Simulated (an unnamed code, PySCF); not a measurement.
# Timings for GeHOCl2F: MP2

GeHOCl2F has 6 atoms, and is taken here with a charge of +1 and with spin multiplicity 2. A run at the MP2/def2-SVPD level (146 basis functions) took 42 s in PySCF, on 1 thread of an Arm Neoverse V2.

Neighbour distances: Ge–Cl 2.10 to 2.12 Å, Ge–F 1.72 Å, Ge–O 1.74 Å, O–H 0.96 Å. Single point, computed with the unnamed code. Settings: cc-pVDZ (96 functions); unrestricted B3LYP. Result: energy −3172.83480 hartree.

Neighbour distances: Ge–Cl 2.10 to 2.12 Å, Ge–F 1.72 Å, Ge–O 1.74 Å, O–H 0.96 Å. Single point, computed with PySCF 2.14.0. Settings: def2-SVPD (146 functions); unrestricted. MP2 (21 frozen orbitals) took 42 s on 1 thread of an Arm Neoverse V2. Result: energy −3169.18734 hartree, correlation energy −0.89653 hartree.

The MP2/def2-SVPD run was launched with `OMP_NUM_THREADS=1 python calc.py`.

Each time is the wall time of a single run on a shared host, where other jobs can slow it. Results belong to these settings; their convergence is not shown here.
